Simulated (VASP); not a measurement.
# Sn2C at 2 levels of theory: results, times and hardware

The system is a crystal of composition Sn2C. A run at the r²SCAN level (6 atoms, 12×12×4 k mesh) finished in 17 min in VASP, with 1 MPI rank on an AMD EPYC (Zen 5).

Cell: 6 atoms, space group P6_3mc, edges of 3.564, 3.564 and 11.856 Å, angles of 90°, 90° and 120°, 21.73 Å³ per atom. Single points with forces and stress, computed with VASP 6.6.1. Settings: a 12×12×4 k mesh; no spin polarisation. Hardware for each run: 1 MPI rank on an AMD EPYC (Zen 5).

| Method | Basis | Gap (eV) | Pressure (GPa) | Largest force (eV/Å) | Wall time |
| --- | --- | --- | --- | --- | --- |
| PBE | PAW (C, Sn_d), 600 eV | none | 0.0 | 0.002 | 4.2 min |
| r²SCAN | PAW (C, Sn_d), 660 eV | none | −1.7 | 0.139 | 17 min |

No cost ratio is given, since the runs differ in settings. The time of r²SCAN includes a first step with PBE, which took 4.2 min.

Each step of the r²SCAN run was launched with `mpirun -np 1 vasp_std > vasp.out`.

Times are wall-clock times, each measured once on a shared host, where other jobs can slow it. Results belong to these settings; their convergence is not shown here.
